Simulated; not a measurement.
# Cs2Se: results and run times by method

The system is a periodic cell of composition Cs2Se. A run at the HSE06 level (6 atoms, 4×2×4 k mesh) took 28 min, on 1 thread of an AMD EPYC 9R45 (Zen 5).

Cell: 6 atoms, edges of 6.025, 8.510 and 6.007 Å, angles of 90°, 51.33 Å³ per atom. Single points, run with an electronic-structure code. Settings: plane waves to 420 eV with PAW; no spin polarisation. Each one ran with 1 thread of an AMD EPYC 9R45 (Zen 5).
- LDA (6×4×6 mesh; also forces, stress, bands on a path, DOS, Bader charges, populations and fields on a grid): 69 s; gap 1.50 eV, pressure −1.6 GPa
- PBE (6×4×6 mesh; started from an earlier run; also analysis of states): 13 s; gap 1.79 eV
- HSE06 (4×2×4 mesh; also forces, stress, bands on a path, DOS, populations and fields on a grid): 28 min; gap 2.58 eV, pressure −0.2 GPa

No ratio to PBE is drawn for HSE06, since the runs differ in settings.

The HSE06 run was launched with `dft run input.yaml --threads 1 --pin off --max-ram 2560MiB --backend cpu --events-out ev --progress --plain --runs-dir out`.

Each time is the wall time of a single run on a shared host, where other jobs can slow it. The times of the program are those of a development build of December 2026. Gaps are read on the k mesh, which can miss the band edges. Results belong to these settings; their convergence is not shown here.
